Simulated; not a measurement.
# CaFe2P2: results and run times by method

The system is a crystal of composition CaFe2P2. A relaxation of the atoms at the r²SCAN level (5 atoms, 14×14×14 k mesh) needed 50 s, on 4 threads of an Intel Xeon 6975P-C (Granite Rapids). Every run below took under a minute.

Starting cell: 5 atoms, space group I4/mmm, edges of 5.688 Å, angles of 140.4°, 140.4° and 57.3°, 14.84 Å³ per atom. Relaxations of the atoms, computed with an electronic-structure code. Settings: a 14×14×14 k mesh; no spin polarisation. Hardware for each run: 4 threads of an Intel Xeon 6975P-C (Granite Rapids).
- LDA (plane waves to 420 eV with PAW): 21 s; no gap
- PBEsol (plane waves to 420 eV with PAW): 22 s; no gap
- r²SCAN (plane waves to 500 eV with PAW): 50 s; no gap

No ratio to LDA is drawn for r²SCAN, since the runs differ in settings.

The r²SCAN run was launched with `dft run input.yaml --threads 4 --pin off --max-ram 12288MiB --backend cpu --events-out ev --progress --plain --runs-dir out`.

Each time is the wall time of a single run on a shared host, where other jobs can slow it. The program was a development build of December 2026, and later builds may differ in speed. Results belong to these settings; their convergence is not shown here.
